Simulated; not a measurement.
SiNH4Cl: results and run times by method

SiNH4Cl has 7 atoms, and is taken here as neutral and with spin multiplicity 1. A run at the CCSD(T)/def2-TZVPP level (171 basis functions) needed 26 s, on 2 threads of an Arm Neoverse V2. Every run below took under a minute.

Neighbour distances: Si–N 1.60 Å, Cl–H 1.36 Å, Si–H 1.47 to 1.48 Å, N–H 1.01 Å. No bond of normal length joins SiNH3 and HCl, which come within 1.60 Å. The geometry need not be a minimum. Single points, computed with an electronic-structure code. Hardware for each run: 2 threads of an Arm Neoverse V2.

Method     Basis                       Energy (hartree)  Correlation energy (hartree)  HOMO–LUMO gap (eV)  Wall time  Notes
LDA        def2-TZVPP (171 functions)  −803.74751        –                             –                   0.90 s
PBE-D4     def2-TZVPP (171 functions)  −806.46895        –                             –                   1.5 s
B97M-V     def2-TZVPP (171 functions)  −806.66462        –                             –                   7.0 s
r²SCAN-D4  def2-TZVPP (171 functions)  −806.78216        –                             –                   3.3 s
HF         STO-3G (27 functions)       −796.15035        –                             –                   0.10 s
B3LYP-D4   def2-TZVPP (171 functions)  −806.92136        –                             –                   2.2 s
PBE0-D4    def2-TZVPP (171 functions)  −806.53134        –                             5.21                2.3 s
ωB97M-V    def2-TZVPP (171 functions)  −806.79503        –                             –                   7.0 s
PBE-QIDH   def2-TZVPP (171 functions)  −806.35047        –                             –                   3.6 s      11 frozen orbitals
MP2        def2-QZVPP (317 functions)  −805.83655        −0.59135                      –                   11 s       11 frozen orbitals
RPA@PBE    def2-TZVPP (171 functions)  −806.10001        −0.92109                      –                   3.6 s      11 frozen orbitals
CCSD(T)    def2-TZVPP (171 functions)  −805.82751        −0.60748                      –                   26 s       11 frozen orbitals

On like hardware and at like settings, PBE-QIDH/def2-TZVPP took about 2.4 times as long as PBE-D4/def2-TZVPP, RPA@PBE/def2-TZVPP about 2.4 times and CCSD(T)/def2-TZVPP about 17 times. No ratio to PBE-D4/def2-TZVPP is drawn for MP2/def2-QZVPP, since the runs differ in settings.

The CCSD(T)/def2-TZVPP run was launched with:
    dft run in.yaml --threads 2 --pin off --events-out ev --progress --plain --max-ram 4352MiB

Times are wall-clock times, each measured once on a host shared with other jobs, which makes it rough. The program was a development build of December 2026, and later builds may differ in speed. Unless noted, its times include a search for a lower state from other starts. Results belong to these settings; their convergence is not shown here.
